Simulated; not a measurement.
# The cost of calculations on C2HBSi

C2HBSi (SMILES [Si]=C1B=C1) has 5 atoms, and is taken here as neutral and with spin multiplicity 3, which need not be its ground state. A run at the r²SCAN-D4/def2-SVP level (65 basis functions) took 5.4 s, on 1 thread of an Intel Xeon at 2.5 GHz (Skylake/Cascade Lake). Every run below took under ten seconds.

Neighbour distances: Si–C 1.80 Å, C–C 1.42 Å, B–C 1.44 to 1.53 Å, C–H 1.07 Å. Single points, run with an electronic-structure code. Settings: unrestricted. Each run used 1 thread of an Intel Xeon at 2.5 GHz (Skylake/Cascade Lake).

| Method | Basis | Energy (hartree) | Wall time | Notes |
| --- | --- | --- | --- | --- |
| r²SCAN-D4 | def2-SVP (65 functions) | −390.69736 | 5.4 s | no search from other starts |
| HF | STO-3G (25 functions) | −385.14250 | 1.6 s |  |

No cost ratio is given, since the runs differ in settings.

The r²SCAN-D4/def2-SVP run was launched with `dft run input.yaml --threads 1 --pin off --max-ram 2610MiB --events-out events.jsonl --progress --plain --runs-dir runs`.

Times are wall-clock times, each measured once on a shared host, where other jobs can slow it. The program was a development build of December 2026, and later builds may differ in speed. Unless noted, its times include a search for a lower state from other starts. The results hold for the settings shown, and need not be converged.
